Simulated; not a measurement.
# CH6ClGaSn at 2 levels of theory: results, times and hardware

CH6ClGaSn has 10 atoms, and is taken here as neutral and with spin multiplicity 1. A run at the r²SCAN-D4/def2-SVP level (120 basis functions) took 1.6 s, on 2 threads of an Intel Xeon 6975P-C (Granite Rapids). Every run below took under ten seconds.

Neighbour distances include: Sn–Cl 2.61 Å, Sn–C 2.26 Å, Ga–Cl 2.32 Å, Sn–H 1.95 Å. No bond of normal length joins CH4ClGaSn, H and H, which come within 0.80 Å. Single points, computed with an electronic-structure code. Each run used 2 threads of an Intel Xeon 6975P-C (Granite Rapids).

| Method | Basis | Energy (hartree) | HOMO–LUMO gap (eV) | Wall time | Notes |
| --- | --- | --- | --- | --- | --- |
| r²SCAN-D4 | def2-SVP (120 functions) | −2640.67428 | 2.91 | 1.6 s | no search from other starts; core potential |
| HF | STO-3G (65 functions) | −8359.56781 | – | 5.1 s |  |

No cost ratio is given, since the runs differ in settings.

The r²SCAN-D4/def2-SVP run was launched with `dft run input.yaml --threads 2 --pin off --max-ram 4350MiB --events-out events.jsonl --progress --plain --runs-dir runs`.

Each time is the wall time of a single run on a host shared with other jobs, which makes it rough. The program was a development build of December 2026, and later builds may differ in speed. Unless noted, its times include a search for a lower state from other starts. The results hold for the settings shown, and need not be converged.
